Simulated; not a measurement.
# Timings for AuAl3: PBE and r²SCAN

The system is a crystal of composition AuAl3. A relaxation of cell and atoms at the r²SCAN level (4 atoms, 12×12×12 k mesh) took 45 s, on 1 thread of an Intel Xeon Platinum 8259CL (Cascade Lake).

Starting cell: 4 atoms, space group Pm-3m, edges of 4.039 Å, angles of 90°, 16.47 Å³ per atom. Relaxations of cell and atoms, computed with an electronic-structure code. Settings: a 12×12×12 k mesh; no spin polarisation.

| Method | Basis | Relaxed volume (Å³/atom) | Gap (eV) | Wall time | Hardware |
| --- | --- | --- | --- | --- | --- |
| PBE | PAW, 420 eV | 16.68 | none | 46 s | 1 thread, Arm Neoverse N1 |
| r²SCAN | PAW, 500 eV | 16.16 | none | 45 s | 1 thread, Intel Xeon Platinum 8259CL (Cascade Lake) |

No cost ratio is given, since the runs differ in hardware and settings.

The r²SCAN run was launched with `dft run input.yaml --threads 1 --pin off --max-ram 3072MiB --backend cpu --events-out ev --progress --plain --runs-dir out`.

Each time is the wall time of a single run on a shared host, where other jobs can slow it. The times of the program are those of a development build of December 2026. The results hold for the settings shown, and need not be converged.
